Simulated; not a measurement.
# How long does r²SCAN take for C4H7F?

C4H7F (SMILES [CH2+][CH]CCF) has 12 atoms, and is taken here with a charge of +1 and with spin multiplicity 2. A run at the r²SCAN-D4/def2-SVP level (105 basis functions) took 2.7 s, on 2 threads of an Intel Xeon at 2.7 GHz. Every run below took under ten seconds.

Neighbour distances: C–F 1.36 Å, C–C 1.35 to 1.51 Å, C–H 1.08 to 1.11 Å. Single points, computed with an electronic-structure code. Settings: unrestricted. Hardware for each run: 2 threads of an Intel Xeon at 2.7 GHz.

| Method | Basis | Energy (hartree) | Wall time | Notes |
| --- | --- | --- | --- | --- |
| r²SCAN-D4 | def2-SVP (105 functions) | −255.76359 | 2.7 s | no search from other starts |
| HF | STO-3G (32 functions) | −251.41672 | 0.28 s |  |

No ratio is drawn from the two times, since the runs differ in settings.

The r²SCAN-D4/def2-SVP run was launched with `dft run input.yaml --threads 2 --pin off --max-ram 4350MiB --events-out events.jsonl --progress --plain --runs-dir runs`.

Each time is the wall time of a single run on a host shared with other jobs, which makes it rough. The program was a development build of December 2026, and later builds may differ in speed. Unless noted, its times include a search for a lower state from other starts. The results hold for the settings shown, and need not be converged.
